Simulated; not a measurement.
# What BLYP and CCSD(T) cost for MgSi2NH6Cl

MgSi2NH6Cl has 11 atoms, and is taken here as neutral and with spin multiplicity 1. A run at the CCSD(T)/def2-TZVPP level (273 basis functions) took 3.4 min, on 4 threads of an Arm Neoverse V2.

Neighbour distances include: Mg–Cl 2.17 Å, Mg–Si 3.08 to 3.09 Å, Si–N 1.71 Å, Mg–N 1.91 Å. Single points, computed with an electronic-structure code. Each run used 4 threads of an Arm Neoverse V2.

| Method | Basis | Energy (hartree) | Correlation energy (hartree) | HOMO–LUMO gap (eV) | Dipole (D) | Wall time | Notes |
| --- | --- | --- | --- | --- | --- | --- | --- |
| BLYP-D4 | def2-TZVPP (273 functions) | −1297.81036 | – | 3.83 | – | 2.2 s |  |
| revPBE-D4 | def2-TZVPP (273 functions) | −1297.56992 | – | 4.01 | – | 2.2 s |  |
| B97M-V | def2-TZVPP (273 functions) | −1297.50401 | – | 4.30 | – | 9.5 s |  |
| r²SCAN-D4 | def2-TZVPP (273 functions) | −1297.68487 | – | 4.56 | 1.02 | 5.5 s | also forces |
| CAM-B3LYP-D4 | def2-TZVPP (273 functions) | −1297.83611 | – | 8.06 | – | 3.8 s |  |
| HSE06-D4 | def2-TZVPP (273 functions) | −1297.22770 | – | 5.13 | – | 3.7 s |  |
| PBE0-D4 | def2-TZVPP (273 functions) | −1297.25796 | – | 5.89 | – | 3.5 s |  |
| PBE-QIDH | def2-TZVPP (273 functions) | −1296.96243 | – | – | – | 6.0 s | 17 frozen orbitals |
| MP2 | def2-QZVPP (510 functions) | −1296.12083 | −0.94202 | – | – | 20 s | 17 frozen orbitals |
| RPA@PBE | def2-TZVPP (273 functions) | −1296.51533 | −1.44496 | – | – | 6.0 s | 17 frozen orbitals |
| CCSD(T) | def2-TZVPP (273 functions) | −1296.07631 | −0.94161 | – | – | 3.4 min | 17 frozen orbitals |

With matching settings and hardware, PBE-QIDH/def2-TZVPP took about 2.7 times as long as BLYP-D4/def2-TZVPP, RPA@PBE/def2-TZVPP about 2.7 times and CCSD(T)/def2-TZVPP about 91 times. No ratio to BLYP-D4/def2-TZVPP is drawn for r²SCAN-D4/def2-TZVPP or MP2/def2-QZVPP, since the runs differ in settings.

The CCSD(T)/def2-TZVPP run was launched with `dft run in.yaml --threads 4 --pin off --events-out ev --progress --plain --max-ram 10444MiB`.

Times are wall-clock times, each measured once on a host shared with other jobs, which makes it rough. The program was a development build of December 2026, and later builds may differ in speed. Unless noted, its times include a search for a lower state from other starts. Results belong to these settings; their convergence is not shown here.
